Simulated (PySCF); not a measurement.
# How long does PBE0 take for C4H6NS?

C4H6NS (SMILES Cc1[nH]cc[s+]1) has 12 atoms, and is taken here with a charge of +1 and with spin multiplicity 1. An NMR calculation at the PBE0/pcSseg-1 level (139 basis functions) finished in 10 s in PySCF, on 1 thread of an Arm Neoverse V1. Every run below took under a minute.

Neighbour distances include: C–S 1.70 to 1.72 Å, C–N 1.33 to 1.37 Å, C–C 1.36 to 1.48 Å, N–H 1.02 Å. NMR calculation, run with PySCF 2.14.0 (with in-house routines). Settings: pcSseg-1 (139 functions); density fitting. PBE0 took 10 s on 1 thread of an Arm Neoverse V1. Result: mean C shielding 66.0 ppm, mean H shielding 25.31 ppm, HOMO–LUMO gap 6.23 eV.

The geometry is the same as above. Single point, run with PySCF 2.14.0 (with in-house routines). Settings: def2-TZVP (228 functions); density fitting. ωB97X-D3(BJ) took 13 s on 1 thread of an Arm Neoverse V1. Result: energy −608.93677 hartree, HOMO–LUMO gap 10.57 eV.

Each time is the wall time of a single run on a shared host, where other jobs can slow it. Results belong to these settings; their convergence is not shown here.
